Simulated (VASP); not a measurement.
# The cost of calculations on Hf2Se3S

The system is a slab of composition Hf2Se3S. A run at the HSE06 level (6 atoms, 6×6×1 k mesh) took 20 min in VASP, on one NVIDIA H100 GPU and 1 MPI rank on an AMD EPYC 7R13 (Zen 3).

Cell: 6 atoms, edges of 3.706, 3.706 and 41.600 Å, angles of 90°, 90° and 120°. Single points with forces and stress, run with VASP 6.6.1. Settings: plane waves to 400 eV with PAW (Hf_pv, S, Se); a 6×6×1 k mesh; no spin polarisation. Each run used one NVIDIA H100 GPU and 1 MPI rank on an AMD EPYC 7R13 (Zen 3).

| Method | Gap (eV) | Largest force (eV/Å) | Wall time |
| --- | --- | --- | --- |
| PBE | 0.41 | 0.087 | 53 s |
| HSE06 | 1.07 | 0.427 | 20 min |

No ratio is drawn from the two times, since the runs differ in settings. From PBE to HSE06 the gap goes from 0.41 to 1.07 eV. The time of HSE06 includes a first step with PBE, which took 48 s.

Each step of the HSE06 run was launched with `mpirun -np 1 vasp_std > vasp.out`.

Each time is the wall time of a single run on a host shared with other jobs, which makes it rough. Other jobs may have used the GPU too. Gaps lie between the cell's highest filled and lowest empty level on the k mesh. Results belong to these settings; their convergence is not shown here.
